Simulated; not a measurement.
# How long does r²SCAN take for CH5Cl2Si2?

CH5Cl2Si2 (SMILES [SiH2+]C[SiH](Cl)Cl) has 10 atoms, and is taken here with a charge of +1 and with spin multiplicity 1. A run at the r²SCAN-D4/def2-SVP level (111 basis functions) took 1.1 s, on 2 threads of an Intel Xeon 6975P-C (Granite Rapids). Every run below took under ten seconds.

Neighbour distances: Si–Cl 1.99 Å, Si–C 1.85 to 2.01 Å, Si–H 1.46 Å, C–H 1.09 Å. Single points, run with an electronic-structure code. Each one ran with 2 threads of an Intel Xeon 6975P-C (Granite Rapids).

| Method | Basis | Energy (hartree) | HOMO–LUMO gap (eV) | Wall time | Notes |
| --- | --- | --- | --- | --- | --- |
| r²SCAN-D4 | def2-SVP (111 functions) | −1539.64812 | 2.83 | 1.1 s | no search from other starts |
| HF | STO-3G (46 functions) | −1520.57276 | – | 0.16 s |  |

No cost ratio is given, since the runs differ in settings.

The r²SCAN-D4/def2-SVP run was launched with `dft run input.yaml --threads 2 --pin off --max-ram 4350MiB --events-out events.jsonl --progress --plain --runs-dir runs`.

Times are wall-clock times, each measured once on a host shared with other jobs, which makes it rough. The program was a development build of December 2026, and later builds may differ in speed. Unless noted, its times include a search for a lower state from other starts. Results belong to these settings; their convergence is not shown here.
